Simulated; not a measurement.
C4H6Zn at 2 levels of theory: results, times and hardware

C4H6Zn (SMILES [ZnH][CH]=C1CC1) has 11 atoms, and is taken here as neutral and with spin multiplicity 1. A run at the r²SCAN-D4/def2-SVP level (117 basis functions) took 7.5 s, on 2 threads of an AMD EPYC (Zen 3).

Neighbour distances: Zn–C 1.98 Å, C–C 1.31 to 1.52 Å, Zn–H 1.53 Å, C–H 1.08 Å. Single points, computed with an electronic-structure code. Hardware for each run: 2 threads of an AMD EPYC (Zen 3).

Method     Basis                     Energy (hartree)  Wall time  Notes
r²SCAN-D4  def2-SVP (117 functions)  −1934.85383       7.5 s      no search from other starts
HF         STO-3G (44 functions)     −1910.18915       10 s

No ratio is drawn from the two times, since the runs differ in settings. A busy host probably lengthened the run of HF/STO-3G.

The r²SCAN-D4/def2-SVP run was launched with:
    dft run input.yaml --threads 2 --pin off --max-ram 4350MiB --events-out events.jsonl --progress --plain --runs-dir runs

Each time is the wall time of a single run on a shared host, where other jobs can slow it. The program was a development build of December 2026, and later builds may differ in speed. Unless noted, its times include a search for a lower state from other starts. Results belong to these settings; their convergence is not shown here.
